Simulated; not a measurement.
CH5LiO2Si at 2 levels of theory: results, times and hardware

CH5LiO2Si has 10 atoms, and is taken here as neutral and with spin multiplicity 3, which need not be its ground state. A run at the PBE0/def2-TZVPD level (222 basis functions) took 2.0 min, on 2 threads of an AMD EPYC (Zen 3).

Neighbour distances include: Si–O 1.59 to 1.76 Å, Si–C 1.87 Å, Li–Si 2.44 Å, Li–O 1.76 to 1.91 Å. Single point, run with an electronic-structure code. Settings: def2-TZVPD (222 functions); unrestricted. PBE0 took 2.0 min on 2 threads of an AMD EPYC (Zen 3). Result: energy −488.28695 hartree.

Another geometry was used too. Neighbour distances include: Si–O 1.56 to 1.72 Å, Si–C 1.90 Å, Li–Si 2.49 Å, Li–O 1.72 to 2.00 Å. Single point, run with an electronic-structure code. Settings: def2-SVP (94 functions); unrestricted; no search from other starts. r²SCAN-D4 took 11 s on 2 threads of an AMD EPYC (Zen 3). Result: energy −488.15910 hartree.

The PBE0/def2-TZVPD run was launched with:
    dft run input.yaml --threads 2 --pin off --max-ram 4350MiB --events-out events.jsonl --progress --plain --runs-dir runs

Each time is the wall time of a single run on a host shared with other jobs, which makes it rough. The times of the program are those of a development build of December 2026. Unless noted, its times include a search for a lower state from other starts. Results belong to these settings; their convergence is not shown here.
